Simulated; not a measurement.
# How long does r²SCAN take for Sr3Ir4Sn13?

The system is a periodic cell of composition Sr3Ir4Sn13. A relaxation of cell and atoms at the r²SCAN level (40 atoms, 4×4×4 k mesh) took 7.0 min, on 8 threads of an Arm Neoverse V2. Every run below took under ten minutes.

Starting cell: 40 atoms, space group Pm-3n, edges of 9.949 Å, angles of 90°, 24.62 Å³ per atom. Relaxations of cell and atoms, computed with an electronic-structure code. Settings: a 4×4×4 k mesh; no spin polarisation. Hardware for each run: 8 threads of an Arm Neoverse V2.
- PBE-D3(BJ) (plane waves to 420 eV with PAW): 3.9 min; relaxed volume 23.68 Å³/atom, no gap
- PBEsol (plane waves to 420 eV with PAW): 4.0 min; relaxed volume 23.49 Å³/atom, no gap
- r²SCAN (plane waves to 500 eV with PAW): 7.0 min; relaxed volume 24.05 Å³/atom, no gap

No ratio to PBE-D3(BJ) is drawn for r²SCAN, since the runs differ in settings.

The r²SCAN run was launched with `dft run input.yaml --threads 8 --pin off --max-ram 22528MiB --backend cpu --events-out ev --progress --plain --runs-dir out`.

Each time is the wall time of a single run on a shared host, where other jobs can slow it. The program was a development build of December 2026, and later builds may differ in speed. The results hold for the settings shown, and need not be converged.
